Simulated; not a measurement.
# C5H10F at 2 levels of theory: results, times and hardware

C5H10F (SMILES C[CH+]CCCF) has 16 atoms, and is taken here with a charge of +1 and with spin multiplicity 1. A run at the r²SCAN-D4/def2-SVP level (134 basis functions) took 2.2 s, on 2 threads of an Intel Xeon at 2.7 GHz.

Neighbour distances: C–F 1.40 Å, C–C 1.44 to 1.55 Å, C–H 1.09 to 1.10 Å. Single points, computed with an electronic-structure code. Hardware for each run: 2 threads of an Intel Xeon at 2.7 GHz.
- r²SCAN-D4 (def2-SVP, 134 functions; no search from other starts): 2.2 s; energy −295.69534 hartree
- HF (STO-3G, 40 functions): 0.35 s; energy −290.66517 hartree

No ratio is drawn from the two times, since the runs differ in settings.

The r²SCAN-D4/def2-SVP run was launched with `dft run input.yaml --threads 2 --pin off --max-ram 4350MiB --events-out events.jsonl --progress --plain --runs-dir runs`.

Times are wall-clock times, each measured once on a host shared with other jobs, which makes it rough. The times of the program are those of a development build of December 2026. Unless noted, its times include a search for a lower state from other starts. Results belong to these settings; their convergence is not shown here.
